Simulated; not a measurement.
In2As3: results and run times by method

In2As3 has 5 atoms, and is taken here with a charge of +1 and with spin multiplicity 3, which need not be its ground state. A run at the PBE0-D4/def2-TZVP level (244 basis functions) needed 44 s, on 4 threads of an Arm Neoverse V2. Every run below took under a minute.

Neighbour distances: In–As 2.86 Å, As–As 2.40 to 2.57 Å. Single points, run with an electronic-structure code. Settings: def2-TZVP (244 functions); unrestricted; no search from other starts; core potential. Hardware for each run: 4 threads of an Arm Neoverse V2.

Method     Energy (hartree)  Wall time  Notes
PBE-D4     −7086.81861       18 s       started from an earlier run
r²SCAN-D4  −7087.90472       43 s       started from an earlier run
PBE0-D4    −7086.98786       44 s

No ratio to PBE-D4 is drawn for r²SCAN-D4 or PBE0-D4, because of different settings or a start from an earlier run.

The PBE0-D4 run was launched with:
    dft run in.yaml --threads 4 --pin off --events-out ev --progress --plain --max-ram 8704MiB

Each time is the wall time of a single run on a host shared with other jobs, which makes it rough. The program was a development build of December 2026, and later builds may differ in speed. Results belong to these settings; their convergence is not shown here.
